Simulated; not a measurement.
# What PBE and CCSD(T) cost for C4Si

C4Si has 5 atoms, and is taken here with a charge of −1 and with spin multiplicity 2. A run at the CCSD(T)/def2-TZVPPD level (196 basis functions) needed 11 min, on 4 threads of an Arm Neoverse V2, building on an earlier run.

Neighbour distances: Si–C 1.75 Å, C–C 1.29 to 1.34 Å. Single points, run with an electronic-structure code. Settings: no search from other starts. Each run used 4 threads of an Arm Neoverse V2.

| Method | Basis | Energy (hartree) | Correlation energy (hartree) | Wall time | Notes |
| --- | --- | --- | --- | --- | --- |
| PBE-D4 | def2-TZVPD (191 functions) | −441.49554 | – | 17 s | unrestricted; started from an earlier run |
| revPBE-D4 | def2-TZVPD (191 functions) | −441.75270 | – | 17 s | unrestricted; started from an earlier run |
| r²SCAN-D4 | def2-TZVPD (191 functions) | −441.70793 | – | 73 s | unrestricted; started from an earlier run; also forces |
| HF | 6-31G (49 functions) | −440.14550 | – | 0.50 s | unrestricted |
| B3LYP-D4 | 6-31G (49 functions) | −441.70796 | – | 2.5 s | unrestricted |
| PBE0-D4 | def2-TZVPD (191 functions) | −441.50871 | – | 8.0 s | unrestricted; started from an earlier run |
| ωB97M-V | cc-pVTZ (154 functions) | −441.73783 | – | 2.0 min | restricted open-shell |
| MP2 | def2-TZVPD (191 functions) | −440.92799 | −0.62744 | 34 s | 9 frozen orbitals; unrestricted; started from an earlier run |
| RPA@PBE | def2-TZVPD (191 functions) | −441.32694 | −1.09591 | 74 s | 9 frozen orbitals; unrestricted; started from an earlier run |
| CCSD(T) | def2-TZVPPD (196 functions) | −441.02541 | −0.72480 | 11 min | 9 frozen orbitals; unrestricted; started from an earlier run |

No ratio to PBE-D4/def2-TZVPD is drawn for the higher levels, because of different settings or a start from an earlier run. The highest filled level lies above zero in at least one run, where the extra charge is then held only by the finite basis. ⟨S²⟩ of the unrestricted determinant reaches 1.44, against 0.75 for a pure spin state. The T1 diagnostic reaches 0.061, so coupled cluster is less dependable here than usual.

The CCSD(T)/def2-TZVPPD run was launched with `dft run in.yaml --threads 4 --pin off --events-out ev --progress --plain --max-ram 4787MiB`.

Times are wall-clock times, each measured once on a shared host, where other jobs can slow it. The times of the program are those of a development build of December 2026. Results belong to these settings; their convergence is not shown here.
